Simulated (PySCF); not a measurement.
# C2H3LaN: results and run times by method

C2H3LaN has 7 atoms, and is taken here with a charge of +3 and with spin multiplicity 1. A run at the PBE0 level (90 basis functions) finished in 3.7 s in PySCF, on 2 threads of an Arm Neoverse V1, building on an earlier run. Every run below took under ten seconds.

Neighbour distances include: La–N 2.29 Å, La–C 3.49 Å, C–N 1.20 Å, C–C 1.41 Å. Single points with forces, run with PySCF 2.14.0. Settings: La lcecp-1-SVP with ECP46, N def2-SVP, C def2-SVP, H def2-SVP (90 functions); density fitting; started from an earlier run. Hardware for each run: 2 threads of an Arm Neoverse V1.
- BP86: 4.7 s; energy −163.10196 hartree, HOMO–LUMO gap 3.58 eV
- M06-L: 6.5 s; energy −163.04692 hartree, HOMO–LUMO gap 4.07 eV
- PBE0: 3.7 s; energy −162.88556 hartree, HOMO–LUMO gap 5.51 eV
- TPSSh: 5.5 s; energy −163.06748 hartree, HOMO–LUMO gap 4.50 eV

No ratio to BP86 is drawn for M06-L, PBE0 or TPSSh, because of a start from an earlier run.

The PBE0 run was launched with `OMP_NUM_THREADS=2 python run.py`.

Times are wall-clock times, each measured once on a host shared with other jobs, which makes it rough. Results belong to these settings; their convergence is not shown here.
